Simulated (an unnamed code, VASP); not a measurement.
# Al32N31: results and run times by method

The system is a supercell of composition Al32N31 with a charge of +3 per cell. A run at the HSE06 level (63 atoms, 1×1×1 shifted k mesh) needed 7.0 s in the unnamed code, on one NVIDIA GB200 GPU and 8 threads of an Arm Neoverse V2.

Cell: 63 atoms, edges of 8.755 Å, angles of 90°, 10.65 Å³ per atom. Single point with forces, populations and analysis of states, computed with the unnamed code. Settings: plane waves to 420 eV with PAW; a 1×1×1 shifted k mesh; no spin polarisation; symmetry off. HSE06 took 7.0 s on one NVIDIA GB200 GPU and 8 threads of an Arm Neoverse V2. Result: gap 2.91 eV, largest force 0.255 eV/Å.

The cell is the same as above. Single point with forces and stress, run with VASP 6.6.1. Settings: plane waves to 520 eV with PAW (Al, N); a 1×1×1 shifted k mesh; no spin polarisation; symmetry off; PBEsol with 1 MPI rank on an AMD EPYC 7R13 (Zen 3). Result: largest force 0.044 eV/Å.

The HSE06 run was launched with `dft run in.yaml --threads 8 --pin off --max-ram 118750MiB --runs-dir r --events-out ev --progress --plain --backend cuda --devices 0, --max-vram 170GiB`.

Times are wall-clock times, each measured once on a shared host, where other jobs can slow it. Other jobs may have used the GPU too. The unnamed code was a development build of December 2026, and later builds may differ in speed. Gaps lie between the cell's highest filled and lowest empty level on the k mesh. The 1×1×1 mesh is coarse, and a denser one would cost more. The results hold for the settings shown, and need not be converged.
